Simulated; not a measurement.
The cost of calculations on CHS2

CHS2 has 4 atoms, and is taken here as neutral and with spin multiplicity 2. A run at the CCSD(T)/def2-TZVPP level (129 basis functions) needed 16 s, on 2 threads of an Arm Neoverse V2.

Neighbour distances: S–S 2.20 Å, C–S 1.58 Å, S–H 1.34 Å. Single points, computed with an electronic-structure code. Settings: def2-TZVPP (129 functions); unrestricted. Hardware for each run: 2 threads of an Arm Neoverse V2.

Method     Energy (hartree)  Correlation energy (hartree)  Wall time  Notes
PBE-D4     −834.61224        –                             5.5 s
r²SCAN-D4  −834.91796        –                             4.7 s
B3LYP-D4   −835.03299        –                             2.5 s
PBE0-D4    −834.66626        –                             2.7 s
ωB97M-V    −834.93089        –                             8.5 s
CCSD(T)    −833.95697        −0.53697                      16 s       11 frozen orbitals

No ratio to PBE-D4 is drawn for the higher levels, because of different settings or searches for a lower state.

The CCSD(T) run was launched with:
    dft run in.yaml --threads 2 --pin off --events-out ev --progress --plain --max-ram 4352MiB

Each time is the wall time of a single run on a host shared with other jobs, which makes it rough. The times of the program are those of a development build of December 2026. Unless noted, its times include a search for a lower state from other starts. Results belong to these settings; their convergence is not shown here.
